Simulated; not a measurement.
How long does CCSD(T) take for CH7AlSiTe?

CH7AlSiTe has 11 atoms, and is taken here as neutral and with spin multiplicity 1. A run at the CCSD(T)/def2-TZVPP level (263 basis functions) finished in 63 s, on 4 threads of an AMD EPYC 9R45 (Zen 5). Every run below took under five minutes.

Neighbour distances include: Si–Te 2.61 Å, Al–Te 2.80 Å, C–Te 2.15 Å, Al–Si 2.41 Å. Single points, computed with an electronic-structure code. Settings: core potential. Each run used 4 threads of an AMD EPYC 9R45 (Zen 5).

Method     Basis                       Energy (hartree)  Correlation energy (hartree)  HOMO–LUMO gap (eV)  Dipole (D)  Wall time  Notes
PBE-D4     def2-TZVPP (263 functions)  −841.95384        –                             3.68                2.06        1.2 s      also forces
r²SCAN-D4  def2-TZVPP (263 functions)  −842.32895        –                             4.06                2.11        2.1 s      also forces
B3LYP-D4   def2-TZVPP (263 functions)  −842.45783        –                             5.02                1.90        2.3 s      also forces
PBE0-D4    def2-TZVPP (263 functions)  −842.03349        –                             5.38                –           1.5 s
ωB97X-V    def2-TZVPP (263 functions)  −842.18762        –                             9.36                –           3.6 s
B2PLYP     def2-TZVPP (263 functions)  −841.83850        –                             –                   –           2.8 s      15 frozen orbitals
MP2        def2-QZVPP (489 functions)  −840.89872        −1.05204                      –                   –           9.5 s      15 frozen orbitals
CCSD(T)    def2-TZVPP (263 functions)  −840.74441        −0.91719                      –                   –           63 s       15 frozen orbitals

With matching settings and hardware, r²SCAN-D4/def2-TZVPP took about 1.7 times as long as PBE-D4/def2-TZVPP, and B3LYP-D4/def2-TZVPP about 1.8 times. No ratio to PBE-D4/def2-TZVPP is drawn for the other higher levels, since the runs differ in settings.

The CCSD(T)/def2-TZVPP run was launched with:
    dft run in.yaml --threads 4 --pin off --events-out ev --progress --plain --max-ram 10444MiB

Each time is the wall time of a single run on a shared host, where other jobs can slow it. The times of the program are those of a development build of December 2026. Unless noted, its times include a search for a lower state from other starts. Results belong to these settings; their convergence is not shown here.
